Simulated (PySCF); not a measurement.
# The cost of calculations on C2H13BGe2O2Si

C2H13BGe2O2Si (SMILES CO[B](OC)[GeH2][GeH2][SiH3]) has 21 atoms, and is taken here as neutral and with spin multiplicity 1. An NMR calculation at the PBE0/pcSseg-1 level (256 basis functions) took 1.9 min in PySCF, on 1 thread of an Arm Neoverse V1. Every run below took under five minutes.

Neighbour distances include: Ge–Ge 2.43 Å, Ge–Si 2.38 Å, B–Ge 2.08 Å, C–O 1.40 to 1.41 Å. NMR calculations, computed with PySCF 2.14.0 (with in-house routines). Settings: pcSseg-1 (256 functions); density fitting. Each one ran with 1 thread of an Arm Neoverse V1.
- CAM-B3LYP: 1.8 min; mean C shielding 128.8 ppm, mean H shielding 27.74 ppm, HOMO–LUMO gap 9.59 eV
- PBE0 (also field gradients and fields on a grid): 1.9 min; mean C shielding 130.8 ppm, mean H shielding 27.64 ppm, HOMO–LUMO gap 7.31 eV

No ratio is drawn from the two times, since the runs differ in settings.

Each time is the wall time of a single run on a host shared with other jobs, which makes it rough. The results hold for the settings shown, and need not be converged.
